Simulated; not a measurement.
# How long does r²SCAN take for BaHfN2?

The system is a crystal of composition BaHfN2. A relaxation of cell and atoms at the r²SCAN level (8 atoms, 8×8×4 k mesh) finished in 3.2 min, on 2 threads of an AMD EPYC 7R43 (Zen 3). Every run below took under five minutes.

Starting cell: 8 atoms, space group P4/nmm, edges of 4.132, 4.132 and 8.428 Å, angles of 90°, 17.99 Å³ per atom. Relaxations of cell and atoms, run with an electronic-structure code. Settings: no spin polarisation.

| Method | Basis | k mesh | Relaxed volume (Å³/atom) | Gap (eV) | Wall time | Hardware | Notes |
| --- | --- | --- | --- | --- | --- | --- | --- |
| PBE | PAW, 420 eV | 4×4×2 | 18.20 | 1.32 | 34 s | 1 thread, Arm Neoverse V2 |  |
| r²SCAN | PAW, 500 eV | 8×8×4 | 17.91 | 1.67 | 3.2 min | 2 threads, AMD EPYC 7R43 (Zen 3) | also fields on a grid |

No ratio is drawn from the two times, since the runs differ in hardware and settings.

The r²SCAN run was launched with `dft run input.yaml --threads 2 --pin off --max-ram 4096MiB --backend cpu --events-out ev --progress --plain --runs-dir out`.

Each time is the wall time of a single run on a shared host, where other jobs can slow it. The program was a development build of December 2026, and later builds may differ in speed. Gaps are read on the k mesh, which can miss the band edges. The results hold for the settings shown, and need not be converged.
